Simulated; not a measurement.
The cost of calculations on C2H9O

C2H9O (SMILES CC.[OH3+]) has 12 atoms, and is taken here with a charge of +1 and with spin multiplicity 1. A run at the CCSD(T)/def2-TZVPPD level (267 basis functions) needed 60 s, on 4 threads of an Intel Xeon Platinum 8259CL (Cascade Lake).

Neighbour distances: C–C 1.52 Å, O–H 0.97 to 1.03 Å, C–H 1.09 to 1.11 Å. No bond of normal length joins H3O and C2H6, which come within 1.57 Å. Single points, computed with an electronic-structure code. Each one ran with 4 threads of an Intel Xeon Platinum 8259CL (Cascade Lake).

Method     Basis                        Energy (hartree)  Correlation energy (hartree)  HOMO–LUMO gap (eV)  Wall time  Notes
BLYP-D4    def2-TZVPPD (267 functions)  −156.55032        –                             –                   1.8 s
PBE-D4     def2-TZVPPD (267 functions)  −156.41379        –                             –                   1.5 s
B97M-V     def2-TZVPPD (267 functions)  −156.58817        –                             –                   5.5 s
r²SCAN-D4  def2-TZVPPD (267 functions)  −156.52196        –                             –                   2.5 s
HF         STO-3G (24 functions)        −153.63704        –                             –                   0.10 s
HSE06-D4   def2-TZVPPD (267 functions)  −156.42429        –                             –                   2.2 s
PBE0-D4    def2-TZVPPD (267 functions)  −156.43356        –                             8.14                1.9 s
ωB97M-V    def2-TZVPPD (267 functions)  −156.52017        –                             –                   6.0 s
B2PLYP     def2-TZVPPD (267 functions)  −156.47966        –                             –                   4.4 s      3 frozen orbitals
MP2        def2-QZVPPD (489 functions)  −156.29743        −0.67665                      –                   20 s       3 frozen orbitals
CCSD(T)    def2-TZVPPD (267 functions)  −156.30890        −0.69552                      –                   60 s       3 frozen orbitals

On like hardware and at like settings, ωB97M-V/def2-TZVPPD took about 4.0 times as long as PBE-D4/def2-TZVPPD, B2PLYP/def2-TZVPPD about 2.9 times and CCSD(T)/def2-TZVPPD about 40 times. No ratio to PBE-D4/def2-TZVPPD is drawn for MP2/def2-QZVPPD, since the runs differ in settings.

The CCSD(T)/def2-TZVPPD run was launched with:
    dft run in.yaml --threads 4 --pin off --events-out ev --progress --plain --max-ram 9574MiB

Each time is the wall time of a single run on a shared host, where other jobs can slow it. The times of the program are those of a development build of December 2026. Unless noted, its times include a search for a lower state from other starts. Results belong to these settings; their convergence is not shown here.
